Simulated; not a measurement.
# Li8Nb7GeO23: results and run times by method

The system is a supercell of composition Li8Nb7GeO23. A run at the HSE06 level (39 atoms, 1×1×1 shifted k mesh) needed 34 s, on one NVIDIA H100 GPU and 2 threads of an AMD EPYC 7R13 (Zen 3), building on an earlier run. Every run below took under a minute.

Cell: 39 atoms, edges of 5.550, 11.101 and 11.101 Å, angles of 55.7°, 11.18 Å³ per atom. Single points with forces, computed with an electronic-structure code. Settings: a 1×1×1 shifted k mesh; spin-polarised; total moment held. Each run used one NVIDIA H100 GPU and 2 threads of an AMD EPYC 7R13 (Zen 3).

| Method | Basis | Gap (eV) | Largest force (eV/Å) | Net moment (μB) | Wall time | Notes |
| --- | --- | --- | --- | --- | --- | --- |
| PBE | PAW (an earlier set), 550 eV | 0.71 | 0.030 | 1.00 | 4.1 s |  |
| r²SCAN | PAW (an earlier set), 500 eV | 1.22 | 0.506 | 1.00 | 8.0 s |  |
| HSE06 | PAW (an earlier set), 420 eV | 1.91 | 0.837 | 1.00 | 34 s | started from an earlier run; also populations, field gradients and analysis of states |

No ratio to PBE is drawn for r²SCAN or HSE06, since the runs differ in settings.

Times are wall-clock times, each measured once on a host shared with other jobs, which makes it rough. Other jobs may have used the GPU too. The times of the program are those of a development build of December 2026. With spin, its times can include a search for a lower state. Gaps lie between the cell's highest filled and lowest empty level on the k mesh. The 1×1×1 mesh is coarse, and a denser one would cost more. The results hold for the settings shown, and need not be converged.
